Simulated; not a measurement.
# Timings for GeSi2NH6Cl: r²SCAN and B3LYP

GeSi2NH6Cl (SMILES [SiH3][N]([SiH3])[Ge][Cl]) has 11 atoms, and is taken here as neutral and with spin multiplicity 3, which need not be its ground state. A run at the B3LYP-D3(BJ)-ATM/cc-pVTZ-DK level (259 basis functions) finished in 4.3 s, on 4 threads of an AMD EPYC 9R45 (Zen 5).

Neighbour distances: Ge–Cl 2.21 Å, Ge–N 1.85 Å, Si–N 1.74 to 1.75 Å, Si–H 1.48 to 1.49 Å. Single point with forces, run with an electronic-structure code. Settings: cc-pVTZ-DK (259 functions); unrestricted; no search from other starts. B3LYP-D3(BJ)-ATM took 4.3 s on 4 threads of an AMD EPYC 9R45 (Zen 5). Result: energy −3199.20784 hartree, dipole 1.40 D.

Another geometry was used too. Neighbour distances: Ge–Cl 2.17 Å, Ge–N 1.86 Å, Si–N 1.74 to 1.75 Å, Si–H 1.46 to 1.47 Å. Single point, run with an electronic-structure code. Settings: def2-SVP (130 functions); unrestricted; no search from other starts. r²SCAN-D4 took 5.4 s on 2 threads of an Intel Xeon Platinum 8259CL (Cascade Lake). Result: energy −3173.78555 hartree.

The B3LYP-D3(BJ)-ATM/cc-pVTZ-DK run was launched with `dft run in.yaml --threads 4 --pin off --events-out ev --progress --plain --max-ram 11315MiB`.

Each time is the wall time of a single run on a shared host, where other jobs can slow it. The program was a development build of December 2026, and later builds may differ in speed. The results hold for the settings shown, and need not be converged.
